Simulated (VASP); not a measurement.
# U2N2Te at 4 levels of theory: results, times and hardware

The system is a crystal of composition U2N2Te. A run at the HSE06 level (5 atoms, 4×4×4 k mesh) finished in 3.2 h in VASP, on one NVIDIA H100 GPU and 1 MPI rank on an AMD EPYC 7R13 (Zen 3).

Cell: 5 atoms, space group I4/mmm, edges of 6.896 Å, angles of 146.6°, 146.6° and 48°, 19.80 Å³ per atom. Single points with forces and stress, computed with VASP 6.6.1.

| Method | Basis | k mesh | Gap (eV) | Pressure (GPa) | Largest force (eV/Å) | Net moment (μB) | Wall time | Hardware | Notes |
| --- | --- | --- | --- | --- | --- | --- | --- | --- | --- |
| PBE | PAW (N, Te, U), 600 eV | 7×7×7 | none | −6.0 | 0.920 | 0.00 | 12 min | 1 MPI rank, Intel Xeon Platinum 8488C (Sapphire Rapids) | spin-polarised; also populations and fields on a grid |
| PBEsol+U | PAW (N, Te, U), 600 eV | 7×7×7 | 1.02 | 1.7 | 0.331 | – | 12 min | 1 MPI rank, Intel Xeon Platinum 8488C (Sapphire Rapids) | U = 8 eV on U; no spin polarisation |
| r²SCAN+U | PAW (N, Te, U), 880 eV | 7×7×7 | 0.67 | 0.9 | 0.676 | 4.00 | 24 min | 4 MPI ranks, Intel Xeon Platinum 8488C (Sapphire Rapids) | U = 2 eV on U; spin-polarised; also populations and fields on a grid |
| HSE06 | PAW (N, Te, U), 640 eV | 4×4×4 | 1.32 | −3.8 | 1.152 | 0.00 | 3.2 h | 1 × NVIDIA H100 + 1 MPI rank, AMD EPYC 7R13 (Zen 3) | spin-polarised; also populations |

No ratio to PBE is drawn for r²SCAN+U or HSE06, since the runs differ in hardware and settings. The times of r²SCAN+U and HSE06 include a first step with PBE, which took 7.0 min and 2.6 min.

Each step of the HSE06 run was launched with `mpirun -np 1 vasp_std > vasp.out`.

Times are wall-clock times, each measured once on a shared host, where other jobs can slow it. Other jobs may have used the GPU too. Gaps are read on the k mesh, which can miss the band edges. Some runs may not have reached the lowest state. The results hold for the settings shown, and need not be converged.
